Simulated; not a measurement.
# Si3H4Te at 2 levels of theory: results, times and hardware

Si3H4Te (SMILES [SiH3][SiH]=[Si]=[Te]) has 8 atoms, and is taken here as neutral and with spin multiplicity 1. A run at the r²SCAN-D4/def2-SVP level (100 basis functions) took 0.86 s, on 2 threads of an Intel Xeon 6975P-C (Granite Rapids). Every run below took under ten seconds.

Neighbour distances: Si–Te 2.35 Å, Si–Si 2.24 to 2.30 Å, Si–H 1.46 to 1.51 Å. Single points, computed with an electronic-structure code. Hardware for each run: 2 threads of an Intel Xeon 6975P-C (Granite Rapids).

| Method | Basis | Energy (hartree) | HOMO–LUMO gap (eV) | Wall time | Notes |
| --- | --- | --- | --- | --- | --- |
| r²SCAN-D4 | def2-SVP (100 functions) | −1138.61655 | 1.79 | 0.86 s | no search from other starts; core potential |
| HF | STO-3G (58 functions) | −7406.19601 | – | 0.40 s |  |

No cost ratio is given, since the runs differ in settings.

The r²SCAN-D4/def2-SVP run was launched with `dft run input.yaml --threads 2 --pin off --max-ram 4350MiB --events-out events.jsonl --progress --plain --runs-dir runs`.

Times are wall-clock times, each measured once on a shared host, where other jobs can slow it. The program was a development build of December 2026, and later builds may differ in speed. Unless noted, its times include a search for a lower state from other starts. Results belong to these settings; their convergence is not shown here.
